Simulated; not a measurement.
# The cost of calculations on CH2FS

CH2FS (SMILES [CH2]SF) has 5 atoms, and is taken here as neutral and with spin multiplicity 2. A run at the r²SCAN-D4/def2-SVP level (56 basis functions) took 2.7 s, on 2 threads of an Intel Xeon at 2.5 GHz (Skylake/Cascade Lake).

Neighbour distances: S–F 1.72 Å, C–S 1.65 Å, C–H 1.07 Å. Single points, run with an electronic-structure code. Settings: unrestricted. Hardware for each run: 2 threads of an Intel Xeon at 2.5 GHz (Skylake/Cascade Lake).

| Method | Basis | Energy (hartree) | Wall time | Notes |
| --- | --- | --- | --- | --- |
| r²SCAN-D4 | def2-SVP (56 functions) | −536.92674 | 2.7 s | no search from other starts |
| HF | STO-3G (21 functions) | −529.67609 | 0.71 s |  |

No cost ratio is given, since the runs differ in settings.

The r²SCAN-D4/def2-SVP run was launched with `dft run input.yaml --threads 2 --pin off --max-ram 4350MiB --events-out events.jsonl --progress --plain --runs-dir runs`.

Each time is the wall time of a single run on a host shared with other jobs, which makes it rough. The times of the program are those of a development build of December 2026. Unless noted, its times include a search for a lower state from other starts. Results belong to these settings; their convergence is not shown here.
